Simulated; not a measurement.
# CGeOS: results and run times by method

CGeOS (SMILES S=[C]1[O][Ge]1) has 4 atoms, and is taken here as neutral and with spin multiplicity 3, which need not be its ground state. A run at the PBE0/def2-TZVPD level (177 basis functions) needed 9.6 s, on 1 thread of an Intel Xeon Platinum 8488C (Sapphire Rapids). Every run below took under ten seconds.

Neighbour distances: Ge–O 2.09 Å, Ge–C 1.98 Å, C–S 1.60 Å, C–O 1.27 Å. Single points, computed with an electronic-structure code. Settings: unrestricted. Each one ran with 1 thread of an Intel Xeon Platinum 8488C (Sapphire Rapids).

| Method | Basis | Energy (hartree) | Wall time | Notes |
| --- | --- | --- | --- | --- |
| r²SCAN-D4 | def2-SVP (78 functions) | −2587.89861 | 2.7 s | no search from other starts |
| HF | STO-3G (37 functions) | −2556.06155 | 1.8 s |  |

No ratio is drawn from the two times, since the runs differ in settings.

Another geometry was used too. Neighbour distances: Ge–O 1.93 Å, Ge–C 1.97 Å, C–S 1.61 Å, C–O 1.32 Å. Single point, run with an electronic-structure code. Settings: def2-TZVPD (177 functions); unrestricted. PBE0 took 9.6 s on 1 thread of an Intel Xeon Platinum 8488C (Sapphire Rapids). Result: energy −2587.98065 hartree.

The PBE0/def2-TZVPD run was launched with `dft run input.yaml --threads 1 --pin off --max-ram 2610MiB --events-out events.jsonl --progress --plain --runs-dir runs`.

Each time is the wall time of a single run on a shared host, where other jobs can slow it. The program was a development build of December 2026, and later builds may differ in speed. Unless noted, its times include a search for a lower state from other starts. Results belong to these settings; their convergence is not shown here.
